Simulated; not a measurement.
# What PBE and PBE0 cost for B9N9

B9N9 has 18 atoms, and is taken here with a charge of −1 and with spin multiplicity 2. A run at the PBE0-D4/def2-SVP level (252 basis functions) needed 72 s, on 4 threads of an Arm Neoverse V2. Every run below took under five minutes.

Neighbour distances: B–N 1.32 Å. Single points, computed with an electronic-structure code. Settings: def2-SVP (252 functions); unrestricted; no search from other starts. Each run used 4 threads of an Arm Neoverse V2.
- PBE-D4 (started from an earlier run): 24 s; energy −715.61159 hartree
- PBE0-D4: 72 s; energy −715.62729 hartree

No cost ratio is given, since the runs differ in settings. The highest filled level lies above zero in at least one run, where the extra charge is then held only by the finite basis.

The PBE0-D4 run was launched with `dft run in.yaml --threads 4 --pin off --events-out ev --progress --plain --max-ram 6963MiB`.

Each time is the wall time of a single run on a host shared with other jobs, which makes it rough. The program was a development build of December 2026, and later builds may differ in speed. Results belong to these settings; their convergence is not shown here.
